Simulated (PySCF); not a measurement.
C4HN3: results and run times by method

C4HN3 (SMILES N#CC(C#N)C#N) has 8 atoms, and is taken here as neutral and with spin multiplicity 1. A TDDFT calculation at the PBE0/cc-pVTZ level (224 basis functions) needed 25 s in PySCF, on 1 thread of an Arm Neoverse V2. Every run below took under a minute.

Neighbour distances: C–N 1.14 Å, C–C 1.46 Å, C–H 1.10 Å. TDDFT calculation with polarisability, computed with PySCF 2.14.0 (with in-house routines). Settings: cc-pVTZ (224 functions); density fitting. PBE0 (6 singlets and 5 triplets) took 25 s on 1 thread of an Arm Neoverse V2. Result: lowest singlet excitation 7.66 eV, HOMO–LUMO gap 9.67 eV.

Another geometry was used too. Neighbour distances: C–N 1.15 Å, C–C 1.47 Å, C–H 1.11 Å. TDDFT calculation with polarisability, run with PySCF 2.14.0 (with in-house routines). Settings: def2-SVPD (148 functions); density fitting; continuum solvent, chloroform. CAM-B3LYP (6 singlets) took 11 s on 1 thread of an AMD EPYC 7B13 (Zen 3). Result: lowest singlet excitation 7.45 eV, HOMO–LUMO gap 12.12 eV.

Each time is the wall time of a single run on a shared host, where other jobs can slow it. The results hold for the settings shown, and need not be converged.
